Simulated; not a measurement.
CH3Br2In at 11 levels of theory: results, times and hardware

CH3Br2In (SMILES [CH3][In]([Br])[Br]) has 7 atoms, and is taken here as neutral and with spin multiplicity 1. A run at the CCSD(T)/def2-TZVPP level (219 basis functions) took 75 s, on 4 threads of an AMD EPYC 9R45 (Zen 5).

Neighbour distances: In–Br 2.46 to 2.47 Å, In–C 2.13 Å, C–H 1.09 Å. Single points, run with an electronic-structure code. Settings: core potential. Hardware for each run: 4 threads of an AMD EPYC 9R45 (Zen 5).

Method     Basis                       Energy (hartree)  Correlation energy (hartree)  HOMO–LUMO gap (eV)  Dipole (D)  Wall time  Notes
LDA        def2-TZVPP (219 functions)  −5370.67393       –                             4.16                –           0.60 s
BLYP-D4    def2-TZVPP (219 functions)  −5378.48429       –                             4.15                –           1.0 s
B97M-V     def2-TZVPP (219 functions)  −5377.57008       –                             4.86                –           3.9 s
r²SCAN-D4  def2-TZVPP (219 functions)  −5378.51248       –                             4.84                3.41        2.0 s      also forces
HSE06-D4   def2-TZVPP (219 functions)  −5377.85938       –                             5.62                –           1.6 s
LC-ωPBE    def2-TZVPP (219 functions)  −5377.78629       –                             11.11               –           1.2 s
PBE0-D4    def2-TZVPP (219 functions)  −5377.85434       –                             6.37                –           1.5 s
PBE-QIDH   def2-TZVPP (219 functions)  −5377.02351       –                             –                   –           2.7 s      23 frozen orbitals
MP2        def2-QZVPP (407 functions)  −5375.74496       −1.83997                      –                   –           8.5 s      23 frozen orbitals
RPA@PBE    def2-TZVPP (219 functions)  −5375.23771       −1.49672                      –                   –           2.3 s      23 frozen orbitals
CCSD(T)    def2-TZVPP (219 functions)  −5374.85654       −1.05331                      –                   –           75 s       23 frozen orbitals

At the same numerical settings on the same kind of machine, PBE-QIDH/def2-TZVPP took about 2.7 times as long as BLYP-D4/def2-TZVPP, RPA@PBE/def2-TZVPP about 2.3 times and CCSD(T)/def2-TZVPP about 75 times. No ratio to BLYP-D4/def2-TZVPP is drawn for r²SCAN-D4/def2-TZVPP or MP2/def2-QZVPP, since the runs differ in settings.

The CCSD(T)/def2-TZVPP run was launched with:
    dft run in.yaml --threads 4 --pin off --events-out ev --progress --plain --max-ram 10444MiB

Times are wall-clock times, each measured once on a shared host, where other jobs can slow it. The times of the program are those of a development build of December 2026. Unless noted, its times include a search for a lower state from other starts. Results belong to these settings; their convergence is not shown here.
